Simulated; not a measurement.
# Timings for AlCl: PBE, CCSDT(Q) and more

AlCl has 2 atoms, and is taken here with a charge of −1 and with spin multiplicity 6, which need not be its ground state. A run at the CCSDT(Q)/aug-cc-pVTZ level (100 basis functions) finished in 52 s, on one NVIDIA H100 GPU and 2 threads of an AMD EPYC 7R13 (Zen 3). Every run below took under five minutes.

Neighbour distances: Al–Cl 2.22 Å. Single points, run with an electronic-structure code.

| Method | Basis | Energy (hartree) | Correlation energy (hartree) | Wall time | Hardware | Notes |
| --- | --- | --- | --- | --- | --- | --- |
| PBE | aug-cc-pVTZ (100 functions) | −702.07332 | – | 14 s | 1 × NVIDIA H100 + 2 threads, AMD EPYC 7R13 (Zen 3) | unrestricted |
| r²SCAN | aug-cc-pVTZ (100 functions) | −702.34574 | – | 13 s | 1 × NVIDIA H100 + 2 threads, AMD EPYC 7R13 (Zen 3) | unrestricted |
| HF | aug-cc-pVTZ (100 functions) | −701.24429 | – | 12 s | 1 thread, AMD EPYC 7R13 (Zen 3) | unrestricted |
| B3LYP | aug-cc-pVTZ (100 functions) | −702.42233 | – | 3.2 s | 1 × NVIDIA H100 + 2 threads, AMD EPYC 7R13 (Zen 3) | unrestricted |
| PBE0 | aug-cc-pVTZ (100 functions) | −702.13479 | – | 11 s | 1 × NVIDIA H100 + 2 threads, AMD EPYC 7R13 (Zen 3) | unrestricted |
| ωB97M-V | aug-cc-pVTZ (100 functions) | −702.33530 | – | 2.8 s | 1 × NVIDIA H100 + 2 threads, AMD EPYC 7R13 (Zen 3) | unrestricted |
| B2PLYP | aug-cc-pVTZ (100 functions) | −702.14069 | – | 3.8 s | 1 × NVIDIA H100 + 2 threads, AMD EPYC 7R13 (Zen 3) | 10 frozen orbitals; unrestricted |
| MP2 | aug-cc-pVDZ (54 functions) | −703.00355 | −0.15123 | 4.4 s | 1 thread, Arm Neoverse V2 | 10 frozen orbitals; restricted open-shell; scalar-relativistic |
| RPA@PBE | aug-cc-pVTZ (100 functions) | −701.62011 | −0.39850 | 4.4 s | 1 × NVIDIA H100 + 2 threads, AMD EPYC 7R13 (Zen 3) | 10 frozen orbitals; unrestricted |
| CCSD(T) | aug-cc-pVTZ (100 functions) | −701.47650 | −0.23218 | 63 s | 1 × NVIDIA H100 + 2 threads, AMD EPYC 7R13 (Zen 3) | 10 frozen orbitals; unrestricted |
| CCSDT(Q) | aug-cc-pVTZ (100 functions) | −701.47816 | −0.23384 | 52 s | 1 × NVIDIA H100 + 2 threads, AMD EPYC 7R13 (Zen 3) | 10 frozen orbitals; unrestricted |

No ratio to PBE/aug-cc-pVTZ is drawn for the higher levels, because of different hardware or settings or searches for a lower state. The highest filled level lies above zero in at least one run, where the extra charge is then held only by the finite basis. CCSDT(Q)/aug-cc-pVTZ lies 1.66 millihartree below CCSD(T)/aug-cc-pVTZ.

The CCSDT(Q)/aug-cc-pVTZ run was launched with `dft run in.yaml --threads 2 --pin off --events-out ev --progress --plain --max-ram 16896MiB --backend cuda --devices 0, --max-vram 18GiB`.

Each time is the wall time of a single run on a host shared with other jobs, which makes it rough. Other jobs may have used the GPU too. The program was a development build of December 2026, and later builds may differ in speed. Unless noted, its times include a search for a lower state from other starts. The results hold for the settings shown, and need not be converged.
